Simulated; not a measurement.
# C3H10OSi3 at 3 levels of theory: results, times and hardware

C3H10OSi3 (SMILES C[SiH2]C#C[SiH2]O[SiH3]) has 17 atoms, and is taken here as neutral and with spin multiplicity 1. A run at the CCSD(T)/def2-SVP level (160 basis functions) took 33 s, on 4 threads of an Arm Neoverse V1. Every run below took under a minute.

Neighbour distances include: Si–O 1.66 Å, Si–C 1.83 to 1.87 Å, C–C 1.23 Å, Si–H 1.49 Å. Single points, computed with an electronic-structure code. Each one ran with 4 threads of an Arm Neoverse V1.

| Method | Basis | Energy (hartree) | Correlation energy (hartree) | Wall time | Notes |
| --- | --- | --- | --- | --- | --- |
| MP2 | def2-TZVPP (390 functions) | −1062.35001 | −1.07760 | 15 s | 19 frozen orbitals |
| CCSD(T) | def2-SVP (160 functions) | −1061.70286 | −0.97606 | 33 s | 19 frozen orbitals |

No ratio is drawn from the two times, since the runs differ in settings.

Another geometry was used too. Neighbour distances include: Si–O 1.62 Å, Si–C 1.85 to 1.90 Å, C–C 1.21 Å, Si–H 1.46 to 1.47 Å. Single point, run with an electronic-structure code. Settings: def2-SVP (160 functions); no search from other starts. r²SCAN-D4 took 2.2 s on 4 threads of an Arm Neoverse V1. Result: energy −1063.45367 hartree.

The CCSD(T)/def2-SVP run was launched with `dft run input.yaml --threads 4 --pin off --max-ram 7830MiB --events-out events.jsonl --progress --plain --runs-dir runs`.

Times are wall-clock times, each measured once on a host shared with other jobs, which makes it rough. The times of the program are those of a development build of December 2026. Unless noted, its times include a search for a lower state from other starts. Results belong to these settings; their convergence is not shown here.
